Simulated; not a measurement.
# How long does r²SCAN take for CH2ClISi?

CH2ClISi has 6 atoms, and is taken here as neutral and with spin multiplicity 1. A run at the r²SCAN-D4/def2-SVP level (86 basis functions) needed 3.9 s, on 1 thread of an Intel Xeon at 2.5 GHz (Skylake/Cascade Lake).

Neighbour distances: C–Cl 1.77 Å, Si–C 1.78 Å, I–H 1.59 Å, C–H 1.08 Å. No bond of normal length joins CHClSi and HI, which come within 2.15 Å. Single points, computed with an electronic-structure code. Each run used 1 thread of an Intel Xeon at 2.5 GHz (Skylake/Cascade Lake).

| Method | Basis | Energy (hartree) | Wall time | Notes |
| --- | --- | --- | --- | --- |
| r²SCAN-D4 | def2-SVP (86 functions) | −1086.37854 | 3.9 s | no search from other starts; core potential |
| HF | STO-3G (52 functions) | −7629.29832 | 1.6 s |  |

No ratio is drawn from the two times, since the runs differ in settings.

The r²SCAN-D4/def2-SVP run was launched with `dft run input.yaml --threads 1 --pin off --max-ram 2610MiB --events-out events.jsonl --progress --plain --runs-dir runs`.

Each time is the wall time of a single run on a shared host, where other jobs can slow it. The program was a development build of December 2026, and later builds may differ in speed. Unless noted, its times include a search for a lower state from other starts. Results belong to these settings; their convergence is not shown here.
